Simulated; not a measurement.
# What PBE and RPA@PBE cost for Zr4

Zr4 has 4 atoms, and is taken here as neutral and with spin multiplicity 5, which need not be its ground state. A run at the RPA@PBE/def2-TZVP level (160 basis functions) finished in 12 s, on 4 threads of an Arm Neoverse V2, building on an earlier run. Every run below took under five minutes.

Neighbour distances: Zr–Zr 2.68 to 2.79 Å. Single points, run with an electronic-structure code. Settings: def2-TZVP (160 functions); unrestricted; no search from other starts; core potential; started from an earlier run. Hardware for each run: 4 threads of an Arm Neoverse V2.

| Method | Energy (hartree) | Correlation energy (hartree) | Wall time | Notes |
| --- | --- | --- | --- | --- |
| PBE-D4 | −188.08063 | – | 6.5 s |  |
| r²SCAN-D4 | −188.07069 | – | 17 s |  |
| HSE06-D4 | −187.92627 | – | 9.5 s |  |
| PBE0-D4 | −187.92545 | – | 9.0 s |  |
| ωB97M-V | −187.54764 | – | 1.9 min |  |
| PBE-QIDH | −187.63859 | – | 29 s | no frozen orbitals |
| RPA@PBE | −187.52967 | −1.88642 | 12 s | no frozen orbitals |

No ratio to PBE-D4 is drawn for the higher levels, because of a start from an earlier run. ⟨S²⟩ of the unrestricted determinant reaches 7.06, against 6.00 for a pure spin state.

The RPA@PBE run was launched with `dft run in.yaml --threads 4 --pin off --events-out ev --progress --plain --max-ram 3916MiB`.

Each time is the wall time of a single run on a shared host, where other jobs can slow it. The program was a development build of December 2026, and later builds may differ in speed. The results hold for the settings shown, and need not be converged.
